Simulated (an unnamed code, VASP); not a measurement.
# What PBEsol cost for K8Ta9O24

The system is a supercell of composition K8Ta9O24 with a charge of +1 per cell.

Cell: 41 atoms, edges of 7.904 Å, angles of 90°, 12.04 Å³ per atom. Single points with forces, stress and fields on a grid, computed with VASP 6.6.1. Settings: plane waves to 520 eV with PAW (K_sv, O, Ta_pv); a 1×1×1 shifted k mesh; no spin polarisation. Hardware for each run: 1 MPI rank on an Intel Xeon 6975P-C (Granite Rapids).

| Method | Largest force (eV/Å) | Wall time |
| --- | --- | --- |
| PBEsol | 0.423 | 7.0 min |
| r²SCAN | 0.620 | 16 min |

With matching settings and hardware, r²SCAN took about 2.3 times as long as PBEsol. The time of r²SCAN includes a first step with PBE, which took 5.3 min.

Another structure of this composition: 41 atoms, edges of 7.971 Å, angles of 90°, 12.35 Å³ per atom. Single point with forces, populations and analysis of states, computed with the unnamed code. Settings: plane waves to 420 eV with PAW; a 1×1×1 shifted k mesh; no spin polarisation; symmetry off. HSE06 result: gap 0.65 eV, largest force 0.824 eV/Å.

At one k point in this cell, the results of HSE06 may be off. The forces show that the atoms are well away from equilibrium.

The HSE06 run was launched with `dft run in.yaml --threads 8 --pin off --max-ram 118750MiB --runs-dir r --events-out ev --progress --plain --backend cuda --devices 0, --max-vram 170GiB`.

Times are wall-clock times, each measured once on a shared host, where other jobs can slow it. Other jobs may have used the GPU too. The unnamed code was a development build of December 2026. Gaps lie between the cell's highest filled and lowest empty level on the k mesh. The 1×1×1 mesh is coarse, and a denser one would cost more. The results hold for the settings shown, and need not be converged.
